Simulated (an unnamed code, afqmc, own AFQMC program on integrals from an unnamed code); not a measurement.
# How long does CCSD(T) take for CHO?

CHO has 3 atoms, and is taken here as neutral and with spin multiplicity 4, which need not be its ground state. A run at the CCSD(T)/def2-QZVPP level (144 basis functions) needed 4.2 s in the unnamed code, on one NVIDIA H100 GPU and 1 thread of an AMD EPYC 7R13 (Zen 3).

Neighbour distances: C–O 1.17 Å, C–H 1.12 Å. Single points, computed with the unnamed code. Settings: unrestricted.

| Method | Basis | Energy (hartree) | Correlation energy (hartree) | Wall time | Hardware | Notes |
| --- | --- | --- | --- | --- | --- | --- |
| PBE | cc-pVDZ (33 functions) | −113.49026 | – | 0.70 s | 1 thread, AMD EPYC 7R13 (Zen 3) |  |
| revPBE | cc-pVDZ (33 functions) | −113.59118 | – | 0.75 s | 1 thread, AMD EPYC 7R13 (Zen 3) |  |
| r²SCAN | cc-pVDZ (33 functions) | −113.57188 | – | 0.90 s | 1 thread, AMD EPYC 7R13 (Zen 3) |  |
| HF | cc-pVDZ (33 functions) | −113.08641 | – | 0.21 s | 1 thread, AMD EPYC 7R13 (Zen 3) |  |
| B3LYP | cc-pVDZ (33 functions) | −113.62276 | – | 0.52 s | 1 thread, AMD EPYC 7R13 (Zen 3) |  |
| PBE0 | cc-pVDZ (33 functions) | −113.50137 | – | 0.48 s | 1 thread, AMD EPYC 7R13 (Zen 3) |  |
| ωB97M-V | cc-pVDZ (33 functions) | −113.57944 | – | 1.6 s | 1 thread, AMD EPYC 7R13 (Zen 3) |  |
| B2PLYP | cc-pVDZ (33 functions) | −113.51685 | – | 0.61 s | 1 thread, AMD EPYC 7R13 (Zen 3) | 2 frozen orbitals |
| RPA@PBE | cc-pVDZ (33 functions) | −113.45494 | −0.39490 | 1.0 s | 1 thread, AMD EPYC 7R13 (Zen 3) | 2 frozen orbitals |
| CCSD(T) | cc-pVDZ (33 functions) | −113.33537 | −0.24896 | 1.9 s | 1 thread, AMD EPYC 7R13 (Zen 3) | 2 frozen orbitals; also forces |
| CCSD(T) | def2-QZVPP (144 functions) | −113.47817 | −0.34470 | 4.2 s | 1 × NVIDIA H100 + 1 thread, AMD EPYC 7R13 (Zen 3) | 2 frozen orbitals |
| CCSDT(Q) | cc-pVDZ (33 functions) | −113.33635 | −0.24993 | 12 s | 1 thread, AMD EPYC 7R13 (Zen 3) | 2 frozen orbitals |
| CCSDTQ | cc-pVDZ (33 functions) | −113.33635 | −0.24993 | 1.8 min | 1 × NVIDIA H100 + 2 threads, AMD EPYC 7R13 (Zen 3) | 2 frozen orbitals |

No ratio to PBE/cc-pVDZ is drawn for the higher levels, because of different hardware or settings or searches for a lower state. CCSDTQ/cc-pVDZ lies 0.98 millihartree below CCSD(T)/cc-pVDZ.

The geometry is the same as above. Single point, computed with afqmc (an in-house AFQMC program). Settings: cc-pVDZ (33 functions); unrestricted; 11 correlated electrons; integrals made beforehand. AFQMC/CISD (phaseless, with the CISD trial state; statistical error 0.12 millihartree) result: energy −113.33616 hartree.

The CCSD(T)/def2-QZVPP run was launched with `dft run in.yaml --threads 1 --pin off --events-out ev --progress --plain --max-ram 16896MiB --backend cuda --devices 0, --max-vram 18GiB`.

Each time is the wall time of a single run on a shared host, where other jobs can slow it. Other jobs may have used the GPU too. The unnamed code was a development build of December 2026, and later builds may differ in speed. Unless noted, its times include a search for a lower state from other starts. Results belong to these settings; their convergence is not shown here.
